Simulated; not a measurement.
BiOI: results and run times by method

BiOI has 3 atoms, and is taken here with a charge of +1 and with spin multiplicity 2. A run at the CCSD(T)/def2-TZVPP level (131 basis functions) needed 29 s, on 4 threads of an AMD EPYC 9B14, building on an earlier run. Every run below took under a minute.

Neighbour distances: Bi–I 2.85 Å, Bi–O 1.90 Å. Single points, computed with an electronic-structure code. Settings: unrestricted; no search from other starts; core potential; started from an earlier run. Each one ran with 4 threads of an AMD EPYC 9B14.

Method     Basis                       Energy (hartree)  Correlation energy (hartree)  Wall time  Notes
PBE-D4     def2-TZVP (131 functions)   −587.23659        –                             1.6 s
r²SCAN-D4  def2-TZVP (131 functions)   −587.46150        –                             5.5 s
PBE0-D4    def2-TZVP (131 functions)   −587.21202        –                             3.2 s
CCSD(T)    def2-TZVPP (131 functions)  −585.89749        −1.07258                      29 s       9 frozen orbitals

No ratio to PBE-D4/def2-TZVP is drawn for r²SCAN-D4/def2-TZVP, PBE0-D4/def2-TZVP or CCSD(T)/def2-TZVPP, because of different settings or a start from an earlier run.

The CCSD(T)/def2-TZVPP run was launched with:
    dft run in.yaml --threads 4 --pin off --events-out ev --progress --plain --max-ram 3916MiB

Each time is the wall time of a single run on a shared host, where other jobs can slow it. The program was a development build of December 2026, and later builds may differ in speed. Results belong to these settings; their convergence is not shown here.
